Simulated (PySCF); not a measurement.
# Timings for C4H5N2: OPBE, PBE0 and more

C4H5N2 (SMILES CC1=CN=C[N]1) has 11 atoms, and is taken here as neutral and with spin multiplicity 2. A run at the PBE0-D3(BJ)/def2-TZVP level (216 basis functions) took 36 s in PySCF, on 1 thread of an Arm Neoverse N1. Every run below took under five minutes.

Neighbour distances: C–N 1.31 to 1.37 Å, C–C 1.48 Å, C–H 1.09 to 1.10 Å. Single points, run with PySCF 2.14.0 (with in-house routines). Settings: def2-TZVP (216 functions); unrestricted; density fitting. Each one ran with 1 thread of an Arm Neoverse N1.

| Method | Energy (hartree) | Dipole (D) | Wall time |
| --- | --- | --- | --- |
| OPBE | −264.86976 | 2.31 | 45 s |
| M06 | −264.78900 | 2.34 | 77 s |
| PBE0-D3(BJ) | −264.67802 | 2.39 | 36 s |

At the same numerical settings on the same kind of machine, PBE0-D3(BJ) took about 0.80 times as long as OPBE. A ratio under one can come from fewer iterations or a quieter host. No ratio to OPBE is drawn for M06, since the runs differ in settings.

Times are wall-clock times, each measured once on a host shared with other jobs, which makes it rough. The results hold for the settings shown, and need not be converged.
